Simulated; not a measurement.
# CBFO: results and run times by method

CBFO (SMILES [C-2]=[O+][B+]F) has 4 atoms, and is taken here as neutral and with spin multiplicity 1. A run at the r²SCAN-D4/def2-SVP level (56 basis functions) finished in 0.62 s, on 2 threads of an Arm Neoverse V2. Every run below took under ten seconds.

Neighbour distances: C–O 1.18 Å, B–F 1.32 Å, B–O 1.35 Å. Single points, computed with an electronic-structure code. Each run used 2 threads of an Arm Neoverse V2.

| Method | Basis | Energy (hartree) | Wall time | Notes |
| --- | --- | --- | --- | --- |
| r²SCAN-D4 | def2-SVP (56 functions) | −237.58193 | 0.62 s | no search from other starts |
| HF | STO-3G (20 functions) | −233.47992 | 0.06 s |  |

No ratio is drawn from the two times, since the runs differ in settings.

The r²SCAN-D4/def2-SVP run was launched with `dft run input.yaml --threads 2 --pin off --max-ram 4350MiB --events-out events.jsonl --progress --plain --runs-dir runs`.

Times are wall-clock times, each measured once on a host shared with other jobs, which makes it rough. The times of the program are those of a development build of December 2026. Unless noted, its times include a search for a lower state from other starts. Results belong to these settings; their convergence is not shown here.
